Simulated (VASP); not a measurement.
# The cost of calculations on MgAu3Ge

The system is a crystal of composition MgAu3Ge. A run at the r²SCAN level (10 atoms, 3×3×4 k mesh) needed 7.4 min in VASP, with 1 MPI rank on an Intel Xeon.

Cell: 10 atoms, space group P4/nmm, edges of 5.914, 5.914 and 5.215 Å, angles of 90°, 18.24 Å³ per atom. Single points with forces and stress, run with VASP 6.6.1. Settings: a 3×3×4 k mesh; no spin polarisation. Hardware for each run: 1 MPI rank on an Intel Xeon.

| Method | Basis | Gap (eV) | Pressure (GPa) | Largest force (eV/Å) | Wall time |
| --- | --- | --- | --- | --- | --- |
| PBEsol | PAW (Au, Ge_d, Mg), 600 eV | none | 12.7 | 1.337 | 96 s |
| r²SCAN | PAW (Au, Ge_d, Mg), 660 eV | none | 15.2 | 1.458 | 7.4 min |

No ratio is drawn from the two times, since the runs differ in settings. The forces show that the atoms are well away from equilibrium. The time of r²SCAN includes a first step with PBE, which took 2.0 min.

Each step of the r²SCAN run was launched with `mpirun -np 1 vasp_std > vasp.out`.

Times are wall-clock times, each measured once on a host shared with other jobs, which makes it rough. The results hold for the settings shown, and need not be converged.
